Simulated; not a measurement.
# C5H5BOS at 3 levels of theory: results, times and hardware

C5H5BOS (SMILES O=CC1=CC=CB1S) has 13 atoms, and is taken here as neutral and with spin multiplicity 1. A run at the CCSD(T)/def2-SVP level (141 basis functions) finished in 41 s, on 2 threads of an Intel Xeon Platinum 8488C (Sapphire Rapids).

Neighbour distances include: B–S 1.77 Å, C–O 1.21 Å, C–C 1.35 to 1.49 Å, B–C 1.58 Å. Single points, run with an electronic-structure code. Hardware for each run: 2 threads of an Intel Xeon Platinum 8488C (Sapphire Rapids).

| Method | Basis | Energy (hartree) | Correlation energy (hartree) | Wall time | Notes |
| --- | --- | --- | --- | --- | --- |
| MP2 | def2-TZVPP (329 functions) | −690.70260 | −1.26667 | 20 s | 12 frozen orbitals |
| CCSD(T) | def2-SVP (141 functions) | −690.09908 | −1.12630 | 41 s | 12 frozen orbitals |

No cost ratio is given, since the runs differ in settings.

Another geometry was used too. Neighbour distances include: B–S 1.76 Å, C–O 1.21 Å, C–C 1.34 to 1.46 Å, B–C 1.57 to 1.58 Å. Single point, computed with an electronic-structure code. Settings: def2-SVP (141 functions); no search from other starts. r²SCAN-D4 took 2.7 s on 2 threads of an Intel Xeon Platinum 8488C (Sapphire Rapids). Result: energy −691.25378 hartree, HOMO–LUMO gap 1.66 eV.

The CCSD(T)/def2-SVP run was launched with `dft run input.yaml --threads 2 --pin off --max-ram 5220MiB --events-out events.jsonl --progress --plain --runs-dir runs`.

Each time is the wall time of a single run on a host shared with other jobs, which makes it rough. The times of the program are those of a development build of December 2026. Unless noted, its times include a search for a lower state from other starts. Results belong to these settings; their convergence is not shown here.
